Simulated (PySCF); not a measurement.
# How long does PBE0 take for C6H8FNS?

C6H8FNS (SMILES N#CC1CCCC(F)S1) has 17 atoms, and is taken here as neutral and with spin multiplicity 1. An NMR calculation at the PBE0/pcSseg-1 level (200 basis functions) needed 79 s in PySCF, on 1 thread of an Intel Xeon at 2.5 GHz. Every run below took under five minutes.

Neighbour distances include: C–S 1.81 to 1.83 Å, C–F 1.37 Å, C–N 1.16 Å, C–C 1.46 to 1.53 Å. NMR calculations, computed with PySCF 2.14.0 (with in-house routines). Settings: pcSseg-1 (200 functions); density fitting. Hardware for each run: 1 thread of an Intel Xeon at 2.5 GHz.
- PBE0 (continuum solvent, dichloromethane): 79 s; mean C shielding 128.6 ppm, mean H shielding 28.59 ppm, HOMO–LUMO gap 7.28 eV
- WP04 (continuum solvent, chloroform; also field gradients): 78 s; mean C shielding 114.4 ppm, mean H shielding 28.99 ppm, HOMO–LUMO gap 6.19 eV

No cost ratio is given, since the runs differ in settings.

Times are wall-clock times, each measured once on a host shared with other jobs, which makes it rough. Results belong to these settings; their convergence is not shown here.
